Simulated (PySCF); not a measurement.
C4H9FGeO: results and run times by method

C4H9FGeO (SMILES FC1CC[CH]([GeH3])O1) has 16 atoms, and is taken here as neutral and with spin multiplicity 1. An NMR calculation at the PBE0/pcSseg-1 level (188 basis functions) finished in 20 s in PySCF, on 1 thread of an Intel Xeon 6985P-C. Every run below took under a minute.

Neighbour distances include: Ge–C 1.99 Å, C–F 1.39 Å, C–O 1.37 to 1.44 Å, C–C 1.52 to 1.53 Å. NMR calculation, computed with PySCF 2.14.0 (with in-house routines). Settings: pcSseg-1 (188 functions); density fitting; continuum solvent, water. PBE0 took 20 s on 1 thread of an Intel Xeon 6985P-C. Result: mean C shielding 122.3 ppm, mean H shielding 28.28 ppm, HOMO–LUMO gap 8.63 eV.

Another geometry was used too. Neighbour distances include: Ge–C 1.99 Å, C–F 1.40 Å, C–O 1.36 to 1.43 Å, C–C 1.53 Å. NMR calculation, computed with PySCF 2.14.0 (with in-house routines). Settings: def2-SVP (161 functions); density fitting. PBE took 15 s on 1 thread of an Intel Xeon 6985P-C. Result: mean C shielding 128.7 ppm, mean H shielding 28.29 ppm, HOMO–LUMO gap 6.47 eV.

Times are wall-clock times, each measured once on a host shared with other jobs, which makes it rough. Results belong to these settings; their convergence is not shown here.
